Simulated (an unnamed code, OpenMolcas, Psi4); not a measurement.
# What PBE and CCSD(T) cost for C2HF2

C2HF2 (SMILES [CH]=C(F)F) has 5 atoms, and is taken here as neutral and with spin multiplicity 2. A run at the CCSD(T)/aug-cc-pVDZ level (101 basis functions) needed 2.1 min in the unnamed code, on 1 thread of an Arm Neoverse V2.

Neighbour distances: C–F 1.31 to 1.32 Å, C–C 1.30 Å, C–H 1.07 Å. Single points, run with the unnamed code. Settings: aug-cc-pVDZ (101 functions); unrestricted. Hardware for each run: 1 thread of an Arm Neoverse V2.

| Method | Energy (hartree) | Correlation energy (hartree) | Wall time | Notes |
| --- | --- | --- | --- | --- |
| PBE | −276.12727 | – | 8.1 s |  |
| SVWN5 | −274.43488 | – | 5.1 s |  |
| r²SCAN | −276.28465 | – | 17 s |  |
| HF | −275.12349 | – | 3.6 s |  |
| B3LYP | −276.40752 | – | 10 s |  |
| CAM-B3LYP | −276.32038 | – | 13 s |  |
| ωB97M-V | −276.33136 | – | 79 s |  |
| B2PLYP | −276.19360 | – | 14 s | 4 frozen orbitals |
| MP2 | −275.75159 | −0.62810 | 3.9 s | 4 frozen orbitals |
| RPA@PBE | −276.04933 | −0.97245 | 14 s | 4 frozen orbitals |
| CCSD(T) | −275.80028 | −0.67678 | 2.1 min | 4 frozen orbitals |

No ratio to PBE is drawn for the higher levels, because of different settings or searches for a lower state. ⟨S²⟩ of the unrestricted determinant reaches 0.90, against 0.75 for a pure spin state. MP2 gives 93 % of the correlation energy of CCSD(T).

The geometry is the same as above. Single points, computed with Psi4 1.11. Settings: aug-cc-pVDZ (101 functions); unrestricted.

| Method | Energy (hartree) | Correlation energy (hartree) | Dipole (D) | Notes |
| --- | --- | --- | --- | --- |
| PBE | −276.12727 | – | 1.11 |  |
| r²SCAN | −276.28465 | – | 1.18 | also forces |
| HF | −275.12349 | – | 1.66 |  |
| ωB97M-V | −276.33136 | – | 1.31 |  |
| B2PLYP | −276.19362 | – | – | 4 frozen orbitals; density fitting for correlation |
| MP2 | −275.75159 | −0.62810 | – | 4 frozen orbitals |
| MP3 | −275.76498 | −0.64148 | – | 4 frozen orbitals |
| CCSD | −275.77977 | −0.65628 | – | 4 frozen orbitals |

⟨S²⟩ of the unrestricted determinant reaches 0.90, against 0.75 for a pure spin state. MP2 gives 96 % of the correlation energy of CCSD.

The geometry is the same as above. Single points, computed with OpenMolcas 26.06. Settings: aug-cc-pVDZ (101 functions); unrestricted. Each one ran with 1 thread of an Arm Neoverse V1.

| Method | Energy (hartree) | Dipole (D) | Notes |
| --- | --- | --- | --- |
| PBE | −276.12727 | 1.11 | also forces |
| r²SCAN | −276.28464 | 1.18 |  |
| HF | −275.12349 | 1.66 | also forces |
| PBE0 | −276.12884 | 1.28 | also forces |

With matching settings and hardware, PBE0 took about as long as PBE. No ratio to PBE is drawn for r²SCAN, since the runs differ in settings. ⟨S²⟩ of the unrestricted determinant reaches 0.90, against 0.75 for a pure spin state.

The CCSD(T) run was launched with `dft run run.yaml --threads 1 --pin off --max-ram 3480MiB --events-out events.jsonl --progress --plain --runs-dir runs`.

Each time is the wall time of a single run on a host shared with other jobs, which makes it rough. The times of the unnamed code are those of a development build of December 2026. Unless noted, its times include a search for a lower state from other starts. Results belong to these settings; their convergence is not shown here.
